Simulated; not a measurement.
# C4H2F4: results and run times by method

C4H2F4 (SMILES FC1=C(C(F)(F)F)C1) has 10 atoms, and is taken here as neutral and with spin multiplicity 1. A run at the r²SCAN-D4/def2-SVP level (122 basis functions) took 3.0 s, on 2 threads of an Intel Xeon at 2.7 GHz. Every run below took under ten seconds.

Neighbour distances: C–F 1.30 to 1.35 Å, C–C 1.30 to 1.53 Å, C–H 1.08 Å. Single points, computed with an electronic-structure code. Hardware for each run: 2 threads of an Intel Xeon at 2.7 GHz.

| Method | Basis | Energy (hartree) | Wall time | Notes |
| --- | --- | --- | --- | --- |
| r²SCAN-D4 | def2-SVP (122 functions) | −552.22367 | 3.0 s | no search from other starts |
| HF | STO-3G (42 functions) | −542.81773 | 0.49 s |  |

No ratio is drawn from the two times, since the runs differ in settings.

The r²SCAN-D4/def2-SVP run was launched with `dft run input.yaml --threads 2 --pin off --max-ram 4350MiB --events-out events.jsonl --progress --plain --runs-dir runs`.

Times are wall-clock times, each measured once on a shared host, where other jobs can slow it. The times of the program are those of a development build of December 2026. Unless noted, its times include a search for a lower state from other starts. The results hold for the settings shown, and need not be converged.
